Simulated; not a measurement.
# The cost of calculations on GaSi4

GaSi4 has 5 atoms, and is taken here with a charge of −1 and with spin multiplicity 1. A run at the PBE0-D4/def2-TZVPD level (226 basis functions) took 5.5 s, on 4 threads of an Arm Neoverse V2. Every run below took under ten seconds.

Neighbour distances: Ga–Si 2.60 Å, Si–Si 2.30 to 2.41 Å. Single points, computed with an electronic-structure code. Settings: def2-TZVPD (226 functions); no search from other starts. Each one ran with 4 threads of an Arm Neoverse V2.

| Method | Energy (hartree) | HOMO–LUMO gap (eV) | Wall time | Notes |
| --- | --- | --- | --- | --- |
| PBE-D4 | −3082.03885 | 0.70 | 3.0 s | started from an earlier run |
| r²SCAN-D4 | −3082.76575 | 0.85 | 7.5 s | started from an earlier run |
| PBE0-D4 | −3082.15730 | 1.95 | 5.5 s |  |

No ratio to PBE-D4 is drawn for r²SCAN-D4 or PBE0-D4, because of different settings or a start from an earlier run.

The PBE0-D4 run was launched with `dft run in.yaml --threads 4 --pin off --events-out ev --progress --plain --max-ram 4787MiB`.

Times are wall-clock times, each measured once on a shared host, where other jobs can slow it. The times of the program are those of a development build of December 2026. Results belong to these settings; their convergence is not shown here.
